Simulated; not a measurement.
# Th2N3H: results and run times by method

The system is a crystal of composition Th2N3H. A run at the dielectric-dependent PBE hybrid level (6 atoms, 4×4×2 k mesh) needed 27 s, on 8 threads of an Arm Neoverse V2. Every run below took under a minute.

Cell: 6 atoms, space group P3m1, edges of 4.020, 4.020 and 6.173 Å, angles of 90°, 90° and 120°, 14.40 Å³ per atom. Single points with forces, stress, populations and fields on a grid, run with an electronic-structure code. Settings: plane waves to 420 eV with PAW; a 4×4×2 k mesh; no spin polarisation. Hardware for each run: 8 threads of an Arm Neoverse V2.

| Method | Gap (eV) | Pressure (GPa) | Largest force (eV/Å) | Wall time | Notes |
| --- | --- | --- | --- | --- | --- |
| PBE | 1.58 | 0.0 | 0.018 | 0.58 s |  |
| HF | 9.52 | 6.8 | 1.906 | 11 s | also DOS |
| dielectric-dependent PBE hybrid | 2.49 | −1.4 | 0.264 | 27 s | also DOS |

No ratio to PBE is drawn for dielectric-dependent PBE hybrid, since the runs differ in settings. The gap is 0.91 eV wider with dielectric-dependent PBE hybrid than with PBE.

Starting cell: 6 atoms, space group P3m1, edges of 4.021, 4.021 and 6.173 Å, angles of 90°, 90° and 120°, 14.40 Å³ per atom. Relaxations at fixed volume, computed with an electronic-structure code. Settings: a 6×6×4 k mesh; no spin polarisation. Hardware for each run: 8 threads of an Arm Neoverse V1.

| Method | Basis | Gap (eV) | Wall time |
| --- | --- | --- | --- |
| RPBE | PAW, 420 eV | 1.49 | 4.3 s |
| r²SCAN-D4 | PAW, 500 eV | 1.76 | 12 s |

No cost ratio is given, since the runs differ in settings.

The dielectric-dependent PBE hybrid run was launched with `dft run input.yaml --threads 8 --pin off --max-ram 12288MiB --backend cpu --events-out ev --progress --plain --runs-dir out`.

Times are wall-clock times, each measured once on a host shared with other jobs, which makes it rough. The program was a development build of December 2026, and later builds may differ in speed. Gaps are read on the k mesh, which can miss the band edges. Results belong to these settings; their convergence is not shown here.
